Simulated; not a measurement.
# The cost of calculations on In7P7

The system is a slab of composition In7P7. A run at the r²SCAN level (14 atoms, 4×6×1 k mesh) finished in 38 s, on 4 threads of an Intel Xeon at 2.3 GHz.

Cell: 14 atoms, edges of 5.879, 4.157 and 28.930 Å, angles of 90°. Single points with forces, computed with an electronic-structure code. Settings: no spin polarisation. Hardware for each run: 4 threads of an Intel Xeon at 2.3 GHz.

| Method | Basis | k mesh | Gap (eV) | Largest force (eV/Å) | Wall time |
| --- | --- | --- | --- | --- | --- |
| PBEsol | PAW (an earlier set), 420 eV | 2×4×1 | 0.99 | 0.017 | 7.4 s |
| r²SCAN | PAW (an earlier set), 500 eV | 4×6×1 | 1.38 | 0.115 | 38 s |

No cost ratio is given, since the runs differ in settings.

Another structure of this composition, at the start: 14 atoms, edges of 4.177, 5.907 and 27.531 Å, angles of 90°. Relaxation of the atoms, run with an electronic-structure code. Further output: fields on a grid. Settings: plane waves to 500 eV with PAW; a 7×5×1 k mesh; no spin polarisation. r²SCAN took 18 min on 2 threads of an Intel Xeon at 2.5 GHz (Skylake/Cascade Lake). Result: gap 1.37 eV.

The r²SCAN (single point) run was launched with `dft run input.yaml --threads 4 --pin off --max-ram 7168MiB --backend cpu --events-out ev --progress --plain --runs-dir out`.

Each time is the wall time of a single run on a shared host, where other jobs can slow it. The times of the program are those of a development build of December 2026. Gaps lie between the cell's highest filled and lowest empty level on the k mesh. Results belong to these settings; their convergence is not shown here.
